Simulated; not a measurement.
How long does r²SCAN take for CH3ClGeSi?

CH3ClGeSi has 7 atoms, and is taken here as neutral and with spin multiplicity 1. A run at the r²SCAN-D4/def2-SVP level (97 basis functions) took 2.0 s, on 2 threads of an Arm Neoverse V1.

Neighbour distances include: Ge–Cl 2.52 Å, Ge–C 2.13 Å, Si–Cl 2.25 Å, Si–C 1.87 Å. Single points, run with an electronic-structure code. Each one ran with 2 threads of an Arm Neoverse V1.

Method     Basis                    Energy (hartree)  Wall time  Notes
r²SCAN-D4  def2-SVP (97 functions)  −2865.96494       2.0 s      no search from other starts
HF         STO-3G (44 functions)    −2831.05462       0.22 s

No cost ratio is given, since the runs differ in settings.

The r²SCAN-D4/def2-SVP run was launched with:
    dft run input.yaml --threads 2 --pin off --max-ram 4350MiB --events-out events.jsonl --progress --plain --runs-dir runs

Each time is the wall time of a single run on a shared host, where other jobs can slow it. The times of the program are those of a development build of December 2026. Unless noted, its times include a search for a lower state from other starts. The results hold for the settings shown, and need not be converged.
